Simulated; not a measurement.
# How long does CCSD(T) take for C3H6BrCl?

C3H6BrCl (SMILES CC(C)(Cl)Br) has 11 atoms, and is taken here as neutral and with spin multiplicity 1. A run at the CCSD(T)/def2-SVP level (122 basis functions) finished in 12 s, on 2 threads of an Intel Xeon 6975P-C (Granite Rapids).

Neighbour distances: C–Br 2.00 Å, C–Cl 1.81 Å, C–C 1.52 Å, C–H 1.10 Å. Single points, computed with an electronic-structure code. Each one ran with 2 threads of an Intel Xeon 6975P-C (Granite Rapids).

| Method | Basis | Energy (hartree) | Correlation energy (hartree) | Wall time | Notes |
| --- | --- | --- | --- | --- | --- |
| MP2 | def2-TZVPP (267 functions) | −3150.06716 | −0.99785 | 6.6 s | 17 frozen orbitals |
| CCSD(T) | def2-SVP (122 functions) | −3149.34048 | −0.87474 | 12 s | 17 frozen orbitals |

No ratio is drawn from the two times, since the runs differ in settings.

Another geometry was used too. Neighbour distances: C–Br 1.99 Å, C–Cl 1.79 Å, C–C 1.51 Å, C–H 1.09 Å. Single point, computed with an electronic-structure code. Settings: def2-SVP (122 functions); no search from other starts. r²SCAN-D4 took 1.2 s on 2 threads of an Intel Xeon 6975P-C (Granite Rapids). Result: energy −3151.64248 hartree, HOMO–LUMO gap 5.54 eV.

The CCSD(T)/def2-SVP run was launched with `dft run input.yaml --threads 2 --pin off --max-ram 5220MiB --events-out events.jsonl --progress --plain --runs-dir runs`.

Each time is the wall time of a single run on a shared host, where other jobs can slow it. The times of the program are those of a development build of December 2026. Unless noted, its times include a search for a lower state from other starts. Results belong to these settings; their convergence is not shown here.
